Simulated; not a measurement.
# GaAlSiH3OCl at 2 levels of theory: results, times and hardware

GaAlSiH3OCl has 8 atoms, and is taken here as neutral and with spin multiplicity 1. A run at the r²SCAN-D4/def2-SVP level (115 basis functions) finished in 3.3 s, on 2 threads of an AMD EPYC 7R43 (Zen 3). Every run below took under ten seconds.

Neighbour distances include: Ga–Si 2.85 Å, Ga–Al 2.91 Å, Ga–O 2.09 Å, Al–Cl 2.03 Å. Single points, run with an electronic-structure code. Hardware for each run: 2 threads of an AMD EPYC 7R43 (Zen 3).
- r²SCAN-D4 (def2-SVP, 115 functions; no search from other starts): 3.3 s; energy −2993.36046 hartree, HOMO–LUMO gap 2.81 eV
- HF (STO-3G, 53 functions): 3.3 s; energy −2955.70834 hartree

No cost ratio is given, since the runs differ in settings.

The r²SCAN-D4/def2-SVP run was launched with `dft run input.yaml --threads 2 --pin off --max-ram 4350MiB --events-out events.jsonl --progress --plain --runs-dir runs`.

Each time is the wall time of a single run on a shared host, where other jobs can slow it. The times of the program are those of a development build of December 2026. Unless noted, its times include a search for a lower state from other starts. The results hold for the settings shown, and need not be converged.
